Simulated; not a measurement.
# The cost of calculations on SrCd2Sb2

The system is a crystal of composition SrCd2Sb2. A run at the HSE06 level (5 atoms, 6×6×2 k mesh) needed 2.5 min, on 4 threads of an Arm Neoverse V1.

Cell: 5 atoms, space group P-3m1, edges of 4.752, 4.752 and 7.876 Å, angles of 90°, 90° and 120°, 30.80 Å³ per atom. Single points with forces and stress, computed with an electronic-structure code. Settings: no spin polarisation. Each one ran with 4 threads of an Arm Neoverse V1.
- PBE (plane waves to 420 eV with PAW; 6×6×4 mesh; also bands on a path): 4.2 s; no gap, pressure 0.9 GPa, largest force 0.120 eV/Å
- r²SCAN (plane waves to 500 eV with PAW; 6×6×2 mesh): 4.2 s; gap 0.39 eV, pressure 0.0 GPa, largest force 0.006 eV/Å
- HSE06 (plane waves to 420 eV with PAW; 6×6×2 mesh; also bands on a path and fields on a grid): 2.5 min; gap 0.62 eV, pressure 0.0 GPa, largest force 0.011 eV/Å

No ratio to PBE is drawn for r²SCAN or HSE06, since the runs differ in settings.

Starting cell: 5 atoms, space group P-3m1, edges of 4.709, 4.709 and 7.822 Å, angles of 90°, 90° and 120°, 30.04 Å³ per atom. Relaxations of cell and atoms, computed with an electronic-structure code. Settings: an 8×8×4 k mesh; no spin polarisation. Each one ran with 2 threads of an AMD EPYC 9R45 (Zen 5).
- PBE (plane waves to 420 eV with PAW (an earlier set)): 13 s; relaxed volume 31.42 Å³/atom, no gap
- r²SCAN (plane waves to 500 eV with PAW (an earlier set)): 20 s; relaxed volume 30.83 Å³/atom, gap 0.34 eV

No cost ratio is given, since the runs differ in settings.

The HSE06 run was launched with `dft run input.yaml --threads 4 --pin off --max-ram 4608MiB --backend cpu --events-out ev --progress --plain --runs-dir out`.

Times are wall-clock times, each measured once on a host shared with other jobs, which makes it rough. The times of the program are those of a development build of December 2026. Gaps are read on the k mesh, which can miss the band edges. Results belong to these settings; their convergence is not shown here.
